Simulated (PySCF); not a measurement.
# CH9ClMgN2: results and run times by method

CH9ClMgN2 has 14 atoms, and is taken here as neutral and with spin multiplicity 1. An NMR calculation at the PBE0/pcSseg-1 level (136 basis functions) took 13 s in PySCF, on 1 thread of an Intel Xeon 6975P-C (Granite Rapids). Every run below took under a minute.

Neighbour distances include: Mg–Cl 2.35 Å, Mg–N 2.21 Å, Mg–C 2.11 Å, N–H 1.02 Å. TDDFT calculation with polarisability, computed with PySCF 2.14.0 (with in-house routines). Settings: def2-SVPD (180 functions); density fitting. CAM-B3LYP (6 singlets and 2 triplets) took 20 s on 1 thread of an Intel Xeon 6975P-C (Granite Rapids). Result: lowest singlet excitation 4.99 eV, HOMO–LUMO gap 7.30 eV.

The geometry is the same as above. NMR calculation with field gradients, computed with PySCF 2.14.0 (with in-house routines). Settings: pcSseg-1 (136 functions); density fitting. PBE0 took 13 s on 1 thread of an Intel Xeon 6975P-C (Granite Rapids). Result: mean C shielding 212.3 ppm, mean H shielding 30.96 ppm, HOMO–LUMO gap 5.89 eV.

Each time is the wall time of a single run on a shared host, where other jobs can slow it. Results belong to these settings; their convergence is not shown here.
